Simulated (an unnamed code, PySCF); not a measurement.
# How long does CCSD(T) take for C2H3Na?

C2H3Na (SMILES C=[CH][Na]) has 6 atoms, and is taken here as neutral and with spin multiplicity 1. A run at the CCSD(T)/def2-TZVPP level (136 basis functions) finished in 12 s in the unnamed code, on 2 threads of an Arm Neoverse V2.

Neighbour distances: Na–C 2.28 Å, C–C 1.34 Å, C–H 1.09 to 1.10 Å. The geometry need not be a minimum. Single points, computed with the unnamed code. Settings: def2-TZVPP (136 functions). Each one ran with 2 threads of an Arm Neoverse V2.

| Method | Energy (hartree) | Correlation energy (hartree) | HOMO–LUMO gap (eV) | Wall time | Notes |
| --- | --- | --- | --- | --- | --- |
| PBE-D4 | −240.04968 | – | – | 1.1 s |  |
| r²SCAN-D4 | −240.18841 | – | – | 2.3 s |  |
| B3LYP-D4 | −240.29741 | – | – | 1.6 s |  |
| PBE0-D4 | −240.06986 | – | 3.54 | 1.4 s |  |
| ωB97M-V | −240.21479 | – | – | 5.5 s |  |
| CCSD(T) | −239.84414 | −0.55210 | – | 12 s | 3 frozen orbitals |

At the same numerical settings on the same kind of machine, r²SCAN-D4 took about 2.0 times as long as PBE-D4, ωB97M-V about 4.8 times and CCSD(T) about 10 times.

Another geometry was used too. Neighbour distances: Na–C 2.29 Å, C–C 1.35 Å, C–H 1.10 to 1.11 Å. Single points, computed with PySCF 2.14.0 (with in-house routines). Settings: ma-def2-TZVP (124 functions); density fitting. Each run used 1 thread of an Arm Neoverse V1.

| Method | Energy (hartree) | HOMO–LUMO gap (eV) | Dipole (D) |
| --- | --- | --- | --- |
| OPBE | −240.18850 | 1.95 | 6.32 |
| HF | −239.29077 | 7.33 | 7.66 |
| B3LYP-D3(BJ) | −240.29731 | 3.18 | 6.44 |

No ratio to OPBE is drawn for B3LYP-D3(BJ), because of a very short run.

The CCSD(T)/def2-TZVPP run was launched with `dft run in.yaml --threads 2 --pin off --events-out ev --progress --plain --max-ram 4352MiB`.

Each time is the wall time of a single run on a host shared with other jobs, which makes it rough. The unnamed code was a development build of December 2026, and later builds may differ in speed. Unless noted, its times include a search for a lower state from other starts. Results belong to these settings; their convergence is not shown here.
